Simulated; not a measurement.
# How long does CCSD(T) take for C2H3ClMg?

C2H3ClMg has 7 atoms, and is taken here as neutral and with spin multiplicity 1. A run at the CCSD(T)/def2-TZVPP level (178 basis functions) needed 61 s, on 2 threads of an Arm Neoverse V1.

Neighbour distances: C–C 1.20 Å, Cl–H 1.28 Å, C–H 1.06 to 1.07 Å. No bond of normal length joins C2H2, Mg and HCl, which come within 2.78 Å. Single points, computed with an electronic-structure code. Settings: def2-TZVPP (178 functions). Hardware for each run: 2 threads of an Arm Neoverse V1.
- PBE-D4: 1.8 s; energy −737.83014 hartree
- r²SCAN-D4: 3.6 s; energy −738.12955 hartree
- B3LYP-D4: 2.6 s; energy −738.30080 hartree
- PBE0-D4: 2.7 s; energy −737.88964 hartree, HOMO–LUMO gap 4.38 eV
- ωB97M-V: 8.5 s; energy −738.17809 hartree
- CCSD(T) (8 frozen orbitals): 61 s; energy −737.33053 hartree, correlation energy −0.77608 hartree

On like hardware and at like settings, r²SCAN-D4 took about 2.1 times as long as PBE-D4, ωB97M-V about 4.9 times and CCSD(T) about 35 times.

The CCSD(T) run was launched with `dft run in.yaml --threads 2 --pin off --events-out ev --progress --plain --max-ram 4352MiB`.

Times are wall-clock times, each measured once on a host shared with other jobs, which makes it rough. The times of the program are those of a development build of December 2026. Unless noted, its times include a search for a lower state from other starts. The results hold for the settings shown, and need not be converged.
